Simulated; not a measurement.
C5H7FO: results and run times by method

C5H7FO (SMILES CC1C(=O)CC1F) has 14 atoms, and is taken here as neutral and with spin multiplicity 1. A run at the CCSD(T)/def2-SVP level (133 basis functions) needed 68 s, on 2 threads of an Intel Xeon at 2.5 GHz (Skylake/Cascade Lake). Every run below took under five minutes.

Neighbour distances: C–F 1.37 Å, C–O 1.20 Å, C–C 1.52 to 1.55 Å, C–H 1.10 to 1.11 Å. Single points, computed with an electronic-structure code. Each run used 2 threads of an Intel Xeon at 2.5 GHz (Skylake/Cascade Lake).

Method   Basis                       Energy (hartree)  Correlation energy (hartree)  HOMO–LUMO gap (eV)  Dipole (D)  Wall time  Notes
PBE0     def2-SVPD (202 functions)   −369.12970        –                             6.38                1.52        16 s       also forces
MP2      def2-TZVPP (315 functions)  −369.13248        −1.29854                      –                   –           30 s       7 frozen orbitals
CCSD(T)  def2-SVP (133 functions)    −368.53088        −1.12652                      –                   –           68 s       7 frozen orbitals

No ratio to PBE0/def2-SVPD is drawn for MP2/def2-TZVPP or CCSD(T)/def2-SVP, since the runs differ in settings.

Another geometry was used too. Neighbour distances: C–F 1.37 Å, C–O 1.19 Å, C–C 1.52 to 1.55 Å, C–H 1.09 Å. Single point, computed with an electronic-structure code. Settings: def2-SVP (133 functions); no search from other starts. r²SCAN-D4 took 5.1 s on 2 threads of an Intel Xeon at 2.5 GHz (Skylake/Cascade Lake). Result: energy −369.30562 hartree, HOMO–LUMO gap 4.26 eV.

The CCSD(T)/def2-SVP run was launched with:
    dft run input.yaml --threads 2 --pin off --max-ram 5220MiB --events-out events.jsonl --progress --plain --runs-dir runs

Each time is the wall time of a single run on a host shared with other jobs, which makes it rough. The program was a development build of December 2026, and later builds may differ in speed. Unless noted, its times include a search for a lower state from other starts. Results belong to these settings; their convergence is not shown here.
